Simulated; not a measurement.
The cost of calculations on CH7Al2N

CH7Al2N has 11 atoms, and is taken here as neutral and with spin multiplicity 1. A run at the r²SCAN-D4/def2-SVP level (99 basis functions) finished in 1.7 s, on 2 threads of an Arm Neoverse V2. Every run below took under ten seconds.

Neighbour distances include: Al–Al 2.68 Å, Al–N 1.93 to 1.94 Å, C–N 1.26 Å, Al–H 1.55 to 1.85 Å. Single points, run with an electronic-structure code. Each one ran with 2 threads of an Arm Neoverse V2.

Method     Basis                    Energy (hartree)  Wall time  Notes
r²SCAN-D4  def2-SVP (99 functions)  −581.58981        1.7 s      no search from other starts
HF         STO-3G (35 functions)    −573.25585        0.12 s

No cost ratio is given, since the runs differ in settings.

The r²SCAN-D4/def2-SVP run was launched with:
    dft run input.yaml --threads 2 --pin off --max-ram 4350MiB --events-out events.jsonl --progress --plain --runs-dir runs

Each time is the wall time of a single run on a host shared with other jobs, which makes it rough. The program was a development build of December 2026, and later builds may differ in speed. Unless noted, its times include a search for a lower state from other starts. Results belong to these settings; their convergence is not shown here.
